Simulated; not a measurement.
What PBE and PBE0 cost for AlBGeH4

AlBGeH4 (SMILES [BH]1[AlH][GeH2]1) has 7 atoms, and is taken here as neutral and with spin multiplicity 1. A geometry optimisation at the PBE0-D4/def2-TZVP level (140 basis functions) finished in 42 s, on 2 threads of an Arm Neoverse V1. Every run below took under a minute.

Neighbour distances at the start include: Al–Ge 2.70 Å, B–Ge 1.94 Å, Al–B 1.99 Å, Ge–H 1.56 to 1.57 Å. Geometry optimisation, run with an electronic-structure code. Settings: def2-TZVP (140 functions). PBE0-D4 took 42 s on 2 threads of an Arm Neoverse V1. Result: energy −2346.21772 hartree, dipole 1.27 D.

Neighbour distances at the start include: Al–Ge 2.23 Å, B–Ge 2.01 Å, Al–B 2.19 Å, Ge–H 1.56 to 1.59 Å. Geometry optimisation, run with an electronic-structure code. Settings: def2-SVP (84 functions). PBE-D4 took 27 s on 2 threads of an Arm Neoverse V2. Result: energy −2345.75965 hartree, dipole 1.24 D.

The PBE0-D4/def2-TZVP run was launched with:
    dft run in.yaml --threads 2 --pin off --events-out ev --progress --plain --max-ram 4352MiB

Each time is the wall time of a single run on a host shared with other jobs, which makes it rough. The program was a development build of December 2026, and later builds may differ in speed. Unless noted, its times include a search for a lower state from other starts. Results belong to these settings; their convergence is not shown here.
